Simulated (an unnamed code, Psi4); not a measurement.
MnCl2 at 13 levels of theory: results, times and hardware

MnCl2 has 3 atoms, and is taken here as neutral and with spin multiplicity 4, which need not be its ground state. A run at the RPA@PBE/def2-TZVP level (119 basis functions) needed 8.5 s in the unnamed code, on 2 threads of an Intel Xeon 6975P-C (Granite Rapids), building on an earlier run.

Neighbour distances: Mn–Cl 2.14 Å. Single points, computed with the unnamed code. Settings: def2-TZVP (119 functions); unrestricted; no search from other starts; started from an earlier run. Hardware for each run: 2 threads of an Intel Xeon 6975P-C (Granite Rapids).

Method     Energy (hartree)  Correlation energy (hartree)  Wall time  Notes
LDA        −2066.17682       –                             5.5 s
PBE-D4     −2070.90533       –                             7.0 s
B97M-V     −2070.99841       –                             51 s
r²SCAN-D4  −2071.43191       –                             8.5 s
HF         −2068.91668       –                             3.8 s
B3LYP-D4   −2071.57099       –                             13 s
HSE06-D4   −2070.97048       –                             12 s
ωB97M-V    −2071.39186       –                             12 s
PBE-QIDH   −2070.65809       –                             7.5 s      15 frozen orbitals
MP2        −2069.65597       −0.73929                      2.6 s      15 frozen orbitals
RPA@PBE    −2070.03520       −1.24484                      8.5 s      15 frozen orbitals

No ratio to PBE-D4 is drawn for the higher levels, because of a start from an earlier run. ⟨S²⟩ of the unrestricted determinant reaches 4.75, against 3.75 for a pure spin state.

Another geometry was used too. Neighbour distances: Mn–Cl 1.98 Å. Single points, computed with Psi4 1.11. Settings: def2-TZVP (119 functions); unrestricted.

Method  Energy (hartree)  Correlation energy (hartree)  Dipole (D)  Notes
PBE     −2070.88355       –                             0.02
HF      −2068.83855       –                             0.04        also forces
HSE06   −2071.00706       –                             0.02
MP2     −2069.61656       −0.77800                      –           15 frozen orbitals

No ratio to PBE is drawn for HSE06 or MP2, since the runs differ in hardware or settings. ⟨S²⟩ of the unrestricted determinant reaches 4.51, against 3.75 for a pure spin state.

The RPA@PBE run was launched with:
    dft run in.yaml --threads 2 --pin off --events-out ev --progress --plain --max-ram 4352MiB

Times are wall-clock times, each measured once on a shared host, where other jobs can slow it. The times of the unnamed code are those of a development build of December 2026. The results hold for the settings shown, and need not be converged.
